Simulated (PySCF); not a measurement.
# What OPBE and PBE0 cost for C5H4BrF3

C5H4BrF3 (SMILES FC(F)(F)C=CC=CBr) has 13 atoms, and is taken here as neutral and with spin multiplicity 1. An NMR calculation at the PBE0/pcSseg-1 level (197 basis functions) took 33 s in PySCF, on 1 thread of an AMD EPYC 7B13 (Zen 3). Every run below took under a minute.

Neighbour distances: C–Br 1.88 Å, C–F 1.34 to 1.35 Å, C–C 1.33 to 1.49 Å, C–H 1.08 Å. NMR calculation with field gradients, computed with PySCF 2.14.0 (with in-house routines). Settings: pcSseg-1 (197 functions); density fitting. PBE0 took 33 s on 1 thread of an AMD EPYC 7B13 (Zen 3). Result: mean C shielding 50.2 ppm, mean H shielding 24.92 ppm, HOMO–LUMO gap 5.40 eV.

Another geometry was used too. Neighbour distances: C–Br 1.89 Å, C–F 1.34 to 1.35 Å, C–C 1.34 to 1.49 Å, C–H 1.08 to 1.09 Å. NMR calculation, computed with PySCF 2.14.0 (with in-house routines). Settings: pcSseg-1 (197 functions); density fitting. OPBE took 38 s on 1 thread of an AMD EPYC 7B13 (Zen 3). Result: mean C shielding 56.5 ppm, mean H shielding 24.93 ppm, HOMO–LUMO gap 3.35 eV.

Times are wall-clock times, each measured once on a shared host, where other jobs can slow it. The results hold for the settings shown, and need not be converged.
